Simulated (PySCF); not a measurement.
# Timings for C7F3N: LC-ωPBE and PBE0

C7F3N (SMILES N#CC#CC#CC(F)=C(F)F) has 11 atoms, and is taken here as neutral and with spin multiplicity 1. An NMR calculation at the PBE0/pcSseg-1 level (187 basis functions) needed 27 s in PySCF, on 1 thread of an Arm Neoverse V2.

Neighbour distances: C–F 1.32 to 1.35 Å, C–N 1.15 Å, C–C 1.22 to 1.40 Å. NMR calculations, run with PySCF 2.14.0 (with in-house routines). Settings: pcSseg-1 (187 functions); density fitting. Each run used 1 thread of an Arm Neoverse V2.
- LC-ωPBE: 32 s; mean C shielding 83.7 ppm, HOMO–LUMO gap 9.05 eV
- PBE0 (also field gradients, a triplet excitation and fields on a grid): 27 s; mean C shielding 83.0 ppm, HOMO–LUMO gap 4.68 eV

No cost ratio is given, since the runs differ in settings.

Each time is the wall time of a single run on a host shared with other jobs, which makes it rough. Results belong to these settings; their convergence is not shown here.
